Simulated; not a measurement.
# What PBE and PBE0 cost for CuN4

CuN4 has 5 atoms, and is taken here as neutral and with spin multiplicity 2. A run at the PBE0-D4/def2-TZVP level (169 basis functions) took 25 s, on 2 threads of an Arm Neoverse V2, building on an earlier run.

Neighbour distances: Cu–N 1.87 Å, N–N 1.11 Å. Single points, computed with an electronic-structure code. Settings: def2-TZVP (169 functions); unrestricted; no search from other starts; started from an earlier run. Each one ran with 2 threads of an Arm Neoverse V2.
- PBE-D4: 25 s; energy −1859.16738 hartree
- r²SCAN-D4: 61 s; energy −1859.51084 hartree
- PBE0-D4: 25 s; energy −1859.13217 hartree

No ratio to PBE-D4 is drawn for r²SCAN-D4 or PBE0-D4, because of a start from an earlier run.

The PBE0-D4 run was launched with `dft run in.yaml --threads 2 --pin off --events-out ev --progress --plain --max-ram 4352MiB`.

Each time is the wall time of a single run on a host shared with other jobs, which makes it rough. The program was a development build of December 2026, and later builds may differ in speed. The results hold for the settings shown, and need not be converged.
